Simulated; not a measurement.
# Timings for C4H6BrClSi: r²SCAN, CCSD(T) and more

C4H6BrClSi (SMILES ClC1=CCC[SiH]1Br) has 13 atoms, and is taken here as neutral and with spin multiplicity 1. A run at the CCSD(T)/def2-SVP level (154 basis functions) took 36 s, on 4 threads of an Arm Neoverse V2. Every run below took under a minute.

Neighbour distances include: Si–Br 2.25 Å, C–Cl 1.74 Å, Si–C 1.87 to 1.89 Å, C–C 1.35 to 1.55 Å. Single points, run with an electronic-structure code. Each run used 4 threads of an Arm Neoverse V2.

| Method | Basis | Energy (hartree) | Correlation energy (hartree) | Wall time | Notes |
| --- | --- | --- | --- | --- | --- |
| MP2 | def2-TZVPP (340 functions) | −3477.16933 | −1.23142 | 11 s | 23 frozen orbitals |
| CCSD(T) | def2-SVP (154 functions) | −3476.27403 | −1.08554 | 36 s | 23 frozen orbitals |

No cost ratio is given, since the runs differ in settings.

Another geometry was used too. Neighbour distances include: Si–Br 2.22 Å, C–Cl 1.73 Å, Si–C 1.88 to 1.90 Å, C–C 1.33 to 1.54 Å. Single point, run with an electronic-structure code. Settings: def2-SVP (154 functions); no search from other starts. r²SCAN-D4 took 2.6 s on 4 threads of an Arm Neoverse V2. Result: energy −3479.11079 hartree.

The CCSD(T)/def2-SVP run was launched with `dft run input.yaml --threads 4 --pin off --max-ram 7830MiB --events-out events.jsonl --progress --plain --runs-dir runs`.

Each time is the wall time of a single run on a shared host, where other jobs can slow it. The program was a development build of December 2026, and later builds may differ in speed. Unless noted, its times include a search for a lower state from other starts. The results hold for the settings shown, and need not be converged.
